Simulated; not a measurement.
# The cost of calculations on LuY2N3

The system is a crystal of composition LuY2N3. A run at the r²SCAN level (6 atoms, 12×12×4 k mesh) needed 10 s, on 4 threads of an Intel Xeon 6975P-C (Granite Rapids), building on an earlier run. Every run below took under a minute.

Cell: 6 atoms, space group P-3m1, edges of 3.435, 3.435 and 8.416 Å, angles of 90°, 90° and 120°, 14.34 Å³ per atom. Single points, computed with an electronic-structure code. Settings: no spin polarisation. Each one ran with 4 threads of an Intel Xeon 6975P-C (Granite Rapids).
- PBE (plane waves to 420 eV with PAW; 6×6×2 mesh; also forces and stress): 0.73 s; gap 0.11 eV, pressure 0.0 GPa
- r²SCAN (plane waves to 500 eV with PAW; 12×12×4 mesh; started from an earlier run; also bands on a path): 10 s; gap 0.48 eV

No ratio is drawn from the two times, since the runs differ in settings.

The r²SCAN run was launched with `dft run input.yaml --threads 4 --pin off --max-ram 8192MiB --backend cpu --events-out ev --progress --plain --runs-dir out`.

Times are wall-clock times, each measured once on a host shared with other jobs, which makes it rough. The times of the program are those of a development build of December 2026. Gaps are read on the k mesh, which can miss the band edges. Results belong to these settings; their convergence is not shown here.
